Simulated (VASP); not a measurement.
# The cost of calculations on LuCl2

The system is a slab of composition LuCl2. A run at the r²SCAN level (3 atoms, 15×15×1 k mesh) needed 21 min in VASP, with 1 MPI rank on an AMD EPYC (Zen 5).

Cell: 3 atoms, edges of 3.581, 3.581 and 32.000 Å, angles of 90°, 90° and 120°. Single points with forces and stress, run with VASP 6.6.1. Settings: a 15×15×1 k mesh; no spin polarisation. Hardware for each run: 1 MPI rank on an AMD EPYC (Zen 5).

| Method | Basis | Gap (eV) | Largest force (eV/Å) | Wall time | Notes |
| --- | --- | --- | --- | --- | --- |
| PBE-D3(BJ) | PAW (Cl, Lu), 520 eV | none | 0.045 | 7.0 min | also fields on a grid |
| r²SCAN | PAW (Cl, Lu), 580 eV | none | 0.076 | 21 min |  |

No cost ratio is given, since the runs differ in settings. The time of r²SCAN includes a first step with PBE, which took 6.2 min.

Each step of the r²SCAN run was launched with `mpirun -np 1 vasp_std > vasp.out`.

Each time is the wall time of a single run on a host shared with other jobs, which makes it rough. Results belong to these settings; their convergence is not shown here.
